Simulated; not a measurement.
# What r²SCAN and HSE06 cost for MgSi32C31

The system is a supercell of composition MgSi32C31. A run at the HSE06 level (64 atoms, 1×1×1 shifted k mesh) took 1.8 min, on 7 threads of an Arm Neoverse V2. Every run below took under five minutes.

Cell: 64 atoms, edges of 8.714 Å, angles of 90°, 10.34 Å³ per atom. Single points with forces, populations and analysis of states, computed with an electronic-structure code. Settings: a 1×1×1 shifted k mesh; no spin polarisation; symmetry off. Hardware for each run: 7 threads of an Arm Neoverse V2.

| Method | Basis | Gap (eV) | Largest force (eV/Å) | Wall time |
| --- | --- | --- | --- | --- |
| r²SCAN | PAW, 500 eV | 0.59 | 0.302 | 17 s |
| HSE06 | PAW, 420 eV | – | 0.232 | 1.8 min |

No cost ratio is given, since the runs differ in settings. At one k point in this cell, the results of HSE06 may be off.

The HSE06 run was launched with `dft run in.yaml --threads 7 --pin off --max-ram 13300MiB --runs-dir r --events-out ev --progress --plain`.

Times are wall-clock times, each measured once on a host shared with other jobs, which makes it rough. The times of the program are those of a development build of December 2026. Gaps lie between the cell's highest filled and lowest empty level on the k mesh. The 1×1×1 mesh is coarse, and a denser one would cost more. The results hold for the settings shown, and need not be converged.
